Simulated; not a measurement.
# Timings for C52P: PBE, HSE06 and more

The system is a supercell of composition C52P. A run at the HSE06 level (53 atoms, 1×1×1 shifted k mesh) finished in 34 s, on 8 threads of an Intel Xeon 6975P-C (Granite Rapids), building on an earlier run.

Cell: 53 atoms, edges of 7.577 Å, angles of 60°, 5.80 Å³ per atom. Single points with forces, computed with an electronic-structure code. Settings: spin-polarised; total moment held. Each run used 8 threads of an Intel Xeon 6975P-C (Granite Rapids).

| Method | Basis | k mesh | Gap (eV) | Largest force (eV/Å) | Net moment (μB) | Wall time | Notes |
| --- | --- | --- | --- | --- | --- | --- | --- |
| PBE | PAW (an earlier set), 420 eV | 2×2×2 shifted | none | 0.097 | 1.00 | 5.3 s | started from an earlier run; also populations, field gradients and analysis of states |
| r²SCAN | PAW (an earlier set), 500 eV | 2×2×2 shifted | none | 0.124 | 1.00 | 8.9 s |  |
| HSE06 | PAW (an earlier set), 420 eV | 1×1×1 shifted | – | 0.655 | – | 34 s | started from an earlier run; also populations, field gradients and analysis of states |

No ratio to PBE is drawn for r²SCAN or HSE06, since the runs differ in settings. At one k point in this cell, the results of HSE06 may be off.

The HSE06 run was launched with `dft run input.yaml --threads 8 --pin off --max-ram 18841MiB --backend cpu --events-out ev --progress --plain --runs-dir out`.

Each time is the wall time of a single run on a host shared with other jobs, which makes it rough. The program was a development build of December 2026, and later builds may differ in speed. With spin, its times can include a search for a lower state. The 1×1×1 and 2×2×2 meshes are coarse, and a denser one would cost more. Results belong to these settings; their convergence is not shown here.
